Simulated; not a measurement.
# How long does r²SCAN take for C2OSe?

C2OSe (SMILES o1c2[se]c1=2) has 4 atoms, and is taken here as neutral and with spin multiplicity 1. A run at the r²SCAN-D4/def2-SVP level (74 basis functions) took 1.4 s, on 1 thread of an Arm Neoverse V2. Every run below took under ten seconds.

Neighbour distances: C–Se 1.88 Å, C–O 1.32 Å, C–C 1.78 Å. Single points, run with an electronic-structure code. Hardware for each run: 1 thread of an Arm Neoverse V2.
- r²SCAN-D4 (def2-SVP, 74 functions; no search from other starts): 1.4 s; energy −2552.24729 hartree
- HF (STO-3G, 33 functions): 0.16 s; energy −2521.93750 hartree

No ratio is drawn from the two times, since the runs differ in settings.

The r²SCAN-D4/def2-SVP run was launched with `dft run input.yaml --threads 1 --pin off --max-ram 2610MiB --events-out events.jsonl --progress --plain --runs-dir runs`.

Times are wall-clock times, each measured once on a host shared with other jobs, which makes it rough. The times of the program are those of a development build of December 2026. Unless noted, its times include a search for a lower state from other starts. Results belong to these settings; their convergence is not shown here.
